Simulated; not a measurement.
C3H11GeNSi at 2 levels of theory: results, times and hardware

C3H11GeNSi (SMILES [SiH3]N1C[CH2][GeH2][CH2]1) has 17 atoms, and is taken here as neutral and with spin multiplicity 1. A run at the r²SCAN-D4/def2-SVP level (161 basis functions) finished in 3.3 s, on 4 threads of an Arm Neoverse V1. Every run below took under ten seconds.

Neighbour distances include: Ge–C 1.98 to 1.99 Å, Si–N 1.71 Å, C–N 1.44 Å, C–C 1.53 Å. Single points, run with an electronic-structure code. Hardware for each run: 4 threads of an Arm Neoverse V1.

Method     Basis                     Energy (hartree)  Wall time  Notes
r²SCAN-D4  def2-SVP (161 functions)  −2541.56000       3.3 s      no search from other starts
HF         STO-3G (58 functions)     −2509.77649       0.32 s

No cost ratio is given, since the runs differ in settings.

The r²SCAN-D4/def2-SVP run was launched with:
    dft run input.yaml --threads 4 --pin off --max-ram 7830MiB --events-out events.jsonl --progress --plain --runs-dir runs

Each time is the wall time of a single run on a shared host, where other jobs can slow it. The times of the program are those of a development build of December 2026. Unless noted, its times include a search for a lower state from other starts. Results belong to these settings; their convergence is not shown here.
